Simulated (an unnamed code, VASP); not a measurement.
# SiP2O7 at 2 levels of theory: results, times and hardware

The system is a periodic cell of composition SiP2O7. A run at the r²SCAN level (40 atoms, 3×3×3 k mesh) needed 84 s in the unnamed code, on 1 thread of an Arm Neoverse V1.

Cell: 40 atoms, space group Pa-3, edges of 7.734 Å, angles of 90°, 11.56 Å³ per atom. Single points with forces, stress, populations and field gradients, computed with the unnamed code. Settings: a 3×3×3 k mesh; no spin polarisation. Each one ran with 1 thread of an Arm Neoverse V1.
- PBE (plane waves to 420 eV with PAW): 46 s; gap 5.51 eV, pressure 1.1 GPa, largest force 0.136 eV/Å
- r²SCAN (plane waves to 500 eV with PAW): 84 s; gap 6.32 eV, pressure −5.6 GPa, largest force 0.255 eV/Å

No ratio is drawn from the two times, since the runs differ in settings.

The cell is the same as above. Single point with forces, stress and field gradients, computed with VASP 6.6.1. Settings: plane waves to 520 eV with PAW (O, P, Si); a 3×3×3 k mesh; no spin polarisation; r²SCAN on one NVIDIA H100 GPU and 1 MPI rank on an Intel Xeon Platinum 8481C (Sapphire Rapids). Result: gap 6.28 eV, pressure −7.0 GPa, largest force 0.464 eV/Å.

r²SCAN includes a first step with PBE.

The r²SCAN (unnamed code) run was launched with `dft run input.yaml --threads 1 --pin off --max-ram 2560MiB --backend cpu --events-out ev --progress --plain --runs-dir out`.

Each time is the wall time of a single run on a host shared with other jobs, which makes it rough. The times of the unnamed code are those of a development build of December 2026. Gaps are read on the k mesh, which can miss the band edges. The results hold for the settings shown, and need not be converged.
